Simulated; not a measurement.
Timings for RbGaBP2HO9: PBE and r²SCAN

The system is a periodic cell of composition RbGaBP2HO9. A run at the r²SCAN level (60 atoms, 3×3×3 k mesh) took 10 min, on 1 thread of an Arm Neoverse V1.

Cell: 60 atoms, space group P2_1/c, edges of 9.349, 8.367 and 9.554 Å, angles of 90°, 102.9° and 90°, 12.14 Å³ per atom. Single points with forces, stress, populations and field gradients, computed with an electronic-structure code. Settings: a 3×3×3 k mesh; no spin polarisation. Hardware for each run: 1 thread of an Arm Neoverse V1.

Method  Basis        Gap (eV)  Pressure (GPa)  Largest force (eV/Å)  Wall time  Notes
PBE     PAW, 420 eV  5.02      5.8             0.736                 5.1 min    also fields on a grid
r²SCAN  PAW, 500 eV  5.72      0.5             0.254                 10 min

No cost ratio is given, since the runs differ in settings.

The r²SCAN run was launched with:
    dft run input.yaml --threads 1 --pin off --max-ram 3072MiB --backend cpu --events-out ev --progress --plain --runs-dir out

Times are wall-clock times, each measured once on a shared host, where other jobs can slow it. The program was a development build of December 2026, and later builds may differ in speed. Gaps are read on the k mesh, which can miss the band edges. Results belong to these settings; their convergence is not shown here.
